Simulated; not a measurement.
# Timings for Al32SnAs31: PBE, HSE06 and more

The system is a supercell of composition Al32SnAs31 with a charge of −1 per cell. A run at the HSE06 level (64 atoms, 1×1×1 k mesh) needed 61 s, on one NVIDIA H100 GPU and 2 threads of an AMD EPYC 7R13 (Zen 3). Every run below took under five minutes.

Cell: 64 atoms, edges of 11.348 Å, angles of 90°, 22.83 Å³ per atom. Single points with forces, populations and analysis of states, computed with an electronic-structure code. Settings: plane waves to 420 eV with PAW; no spin polarisation. Each run used one NVIDIA H100 GPU and 2 threads of an AMD EPYC 7R13 (Zen 3).
- PBE (1×1×1 shifted mesh; symmetry off): 6.4 s; gap 1.56 eV, largest force 0.023 eV/Å
- PBEsol (1×1×1 mesh): 5.3 s; gap 0.84 eV, largest force 0.115 eV/Å
- HSE06 (1×1×1 mesh): 61 s; gap 1.56 eV, largest force 0.106 eV/Å

No ratio to PBE is drawn for HSE06, since the runs differ in settings. From PBEsol to HSE06 the gap goes from 0.84 to 1.56 eV.

The HSE06 run was launched with `dft run in.yaml --threads 2 --pin off --max-ram 30400MiB --runs-dir r --events-out ev --progress --plain --backend cuda --devices 0, --max-vram 18GiB`.

Times are wall-clock times, each measured once on a host shared with other jobs, which makes it rough. Other jobs may have used the GPU too. The times of the program are those of a development build of December 2026. Gaps lie between the cell's highest filled and lowest empty level on the k mesh. The results hold for the settings shown, and need not be converged.
